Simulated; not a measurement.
# How long does CCSD(T) take for Ga2BOF?

Ga2BOF has 5 atoms, and is taken here as neutral and with spin multiplicity 1. A run at the CCSD(T)/def2-SVP level (106 basis functions) took 54 s, on 1 thread of an AMD EPYC (Zen 3).

Neighbour distances: Ga–O 1.84 Å, Ga–B 2.26 Å, B–F 1.35 Å, B–O 1.35 Å. Single points, run with an electronic-structure code. Hardware for each run: 1 thread of an AMD EPYC (Zen 3).
- PBE0 (def2-TZVPD, 225 functions; also forces): 46 s; energy −4049.10742 hartree, HOMO–LUMO gap 3.11 eV, dipole 2.40 D
- MP2 (def2-TZVPP, 189 functions; 21 frozen orbitals): 25 s; energy −4046.65670 hartree, correlation energy −0.96174 hartree
- CCSD(T) (def2-SVP, 106 functions; 21 frozen orbitals): 54 s; energy −4045.79439 hartree, correlation energy −0.84462 hartree

No ratio to PBE0/def2-TZVPD is drawn for MP2/def2-TZVPP or CCSD(T)/def2-SVP, since the runs differ in settings.

The CCSD(T)/def2-SVP run was launched with `dft run input.yaml --threads 1 --pin off --max-ram 2610MiB --events-out events.jsonl --progress --plain --runs-dir runs`.

Times are wall-clock times, each measured once on a shared host, where other jobs can slow it. The times of the program are those of a development build of December 2026. Unless noted, its times include a search for a lower state from other starts. The results hold for the settings shown, and need not be converged.
